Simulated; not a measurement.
# How long does HSE06 take for Al12O18?

The system is a slab of composition Al12O18. A run at the HSE06 level (30 atoms, 4×4×1 k mesh) took 12 s, on one NVIDIA H100 GPU and 4 threads of an AMD EPYC 7R13 (Zen 3).

Cell: 30 atoms, edges of 4.811, 5.177 and 23.186 Å, angles of 90°. Single points, run with an electronic-structure code. Settings: plane waves to 420 eV with PAW (an earlier set); no spin polarisation. Each one ran with one NVIDIA H100 GPU and 4 threads of an AMD EPYC 7R13 (Zen 3).
- PBE (10×8×1 mesh; also forces): 6.7 s; gap 4.02 eV, largest force 0.006 eV/Å
- HSE06 (4×4×1 mesh): 12 s; gap 5.67 eV

No cost ratio is given, since the runs differ in settings.

Another structure of this composition, at the start: 30 atoms, edges of 4.759, 4.759 and 28.501 Å, angles of 90°, 90° and 120°. Relaxations of the atoms, computed with an electronic-structure code. Further output: fields on a grid. Settings: a 6×6×1 k mesh; no spin polarisation.
- PBE (plane waves to 420 eV with PAW (an earlier set)): 18 s on 8 threads of an AMD EPYC 9R45 (Zen 5); gap 4.66 eV
- r²SCAN (plane waves to 500 eV with PAW): 68 s on 8 threads of an Intel Xeon Platinum 8559C (Emerald Rapids); gap 5.47 eV

No cost ratio is given, since the runs differ in hardware and settings.

The r²SCAN run was launched with `dft run input.yaml --threads 8 --pin off --max-ram 24576MiB --backend cpu --events-out ev --progress --plain --runs-dir out`.

Times are wall-clock times, each measured once on a shared host, where other jobs can slow it. Other jobs may have used the GPU too. The program was a development build of December 2026, and later builds may differ in speed. Gaps lie between the cell's highest filled and lowest empty level on the k mesh. The results hold for the settings shown, and need not be converged.
